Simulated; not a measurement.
# What PBE and CCSD(T) cost for Si2H8S

Si2H8S has 11 atoms, and is taken here as neutral and with spin multiplicity 1. A run at the CCSD(T)/def2-TZVPP level (238 basis functions) needed 57 s, on 4 threads of an Arm Neoverse V1. Every run below took under a minute.

Neighbour distances: Si–Si 2.34 Å, S–H 1.34 Å, Si–H 1.49 Å. No bond of normal length joins Si2H6 and H2S, which come within 3.16 Å. The geometry need not be a minimum. Single points, run with an electronic-structure code. Hardware for each run: 4 threads of an Arm Neoverse V1.

| Method | Basis | Energy (hartree) | Correlation energy (hartree) | HOMO–LUMO gap (eV) | Wall time | Notes |
| --- | --- | --- | --- | --- | --- | --- |
| LDA | def2-TZVPP (238 functions) | −978.20959 | – | – | 1.0 s |  |
| PBE-D4 | def2-TZVPP (238 functions) | −981.50952 | – | – | 1.4 s |  |
| B97M-V | def2-TZVPP (238 functions) | −981.74758 | – | – | 7.5 s |  |
| r²SCAN-D4 | def2-TZVPP (238 functions) | −981.90930 | – | – | 3.3 s |  |
| HF | STO-3G (35 functions) | −969.00399 | – | – | 0.10 s |  |
| B3LYP-D4 | def2-TZVPP (238 functions) | −982.08119 | – | – | 1.9 s |  |
| PBE0-D4 | def2-TZVPP (238 functions) | −981.60844 | – | 7.77 | 2.3 s |  |
| ωB97M-V | def2-TZVPP (238 functions) | −981.89818 | – | – | 7.0 s |  |
| B2PLYP | def2-TZVPP (238 functions) | −981.61476 | – | – | 3.7 s | 15 frozen orbitals |
| MP2 | def2-QZVPP (450 functions) | −980.59604 | −0.49425 | – | 15 s | 15 frozen orbitals |
| RPA@PBE | def2-TZVPP (238 functions) | −980.92989 | −0.90643 | – | 3.4 s | 15 frozen orbitals |
| CCSD(T) | def2-TZVPP (238 functions) | −980.62304 | −0.55093 | – | 57 s | 15 frozen orbitals |

At the same numerical settings on the same kind of machine, B2PLYP/def2-TZVPP took about 2.6 times as long as PBE-D4/def2-TZVPP, RPA@PBE/def2-TZVPP about 2.4 times and CCSD(T)/def2-TZVPP about 39 times. No ratio to PBE-D4/def2-TZVPP is drawn for MP2/def2-QZVPP, since the runs differ in settings.

The CCSD(T)/def2-TZVPP run was launched with `dft run in.yaml --threads 4 --pin off --events-out ev --progress --plain --max-ram 9574MiB`.

Times are wall-clock times, each measured once on a host shared with other jobs, which makes it rough. The program was a development build of December 2026, and later builds may differ in speed. Unless noted, its times include a search for a lower state from other starts. Results belong to these settings; their convergence is not shown here.
